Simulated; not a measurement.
# The cost of calculations on Ba8Hf7NiO24

The system is a supercell of composition Ba8Hf7NiO24 with a charge of −2 per cell. A run at the HSE06 level (40 atoms, 1×1×1 shifted k mesh) took 19 s, on one NVIDIA GB200 GPU and 8 threads of an Arm Neoverse V2. Every run below took under a minute.

Cell: 40 atoms, edges of 8.315 Å, angles of 90°, 14.37 Å³ per atom. Single point with forces, populations and analysis of states, computed with an electronic-structure code. Settings: plane waves to 420 eV with PAW; a 1×1×1 shifted k mesh; spin-polarised; symmetry off. HSE06 took 19 s on one NVIDIA GB200 GPU and 8 threads of an Arm Neoverse V2. Result: gap 5.44 eV, largest force 0.168 eV/Å, net moment 2.00 μB.

Starting cell: 40 atoms, edges of 8.315 Å, angles of 90°, 14.37 Å³ per atom. Its atoms' positions may differ from those above. Relaxation of the atoms, computed with an electronic-structure code. Further output: populations. Settings: plane waves to 420 eV with PAW; a 1×1×1 shifted k mesh; spin-polarised; symmetry off. PBEsol took 5.6 s on one NVIDIA GB200 GPU and 8 threads of an Arm Neoverse V2. Result: gap 1.86 eV, net moment 2.00 μB.

The HSE06 run was launched with `dft run in.yaml --threads 8 --pin off --max-ram 118750MiB --runs-dir r --events-out ev --progress --plain --backend cuda --devices 0, --max-vram 170GiB`.

Each time is the wall time of a single run on a shared host, where other jobs can slow it. Other jobs may have used the GPU too. The program was a development build of December 2026, and later builds may differ in speed. With spin, its times can include a search for a lower state. Gaps lie between the cell's highest filled and lowest empty level on the k mesh. The 1×1×1 mesh is coarse, and a denser one would cost more. Results belong to these settings; their convergence is not shown here.
